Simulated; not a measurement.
What PBE and r²SCAN cost for CaPbCl4

The system is a crystal of composition CaPbCl4. A run at the r²SCAN level (6 atoms, 4×4×6 k mesh) needed 26 s, on 1 thread of an Intel Xeon Platinum 8488C (Sapphire Rapids), building on an earlier run. Every run below took under five minutes.

Cell: 6 atoms, space group Cmmm, edges of 6.654, 6.654 and 4.316 Å, angles of 90°, 90° and 90.3°, 31.85 Å³ per atom. Single points, run with an electronic-structure code. Settings: a 4×4×6 k mesh; no spin polarisation. Each run used 1 thread of an Intel Xeon Platinum 8488C (Sapphire Rapids).

Method  Basis        Gap (eV)  Pressure (GPa)  Wall time  Notes
PBE     PAW, 420 eV  3.81      0.0             90 s       also forces, stress, bands on a path, DOS, Bader charges, populations and fields on a grid
r²SCAN  PAW, 500 eV  4.27      –               26 s       started from an earlier run; also analysis of states

No cost ratio is given, since the runs differ in settings.

The r²SCAN run was launched with:
    dft run input.yaml --threads 1 --pin off --max-ram 2560MiB --backend cpu --events-out ev --progress --plain --runs-dir out

Each time is the wall time of a single run on a shared host, where other jobs can slow it. The times of the program are those of a development build of December 2026. Gaps are read on the k mesh, which can miss the band edges. Results belong to these settings; their convergence is not shown here.
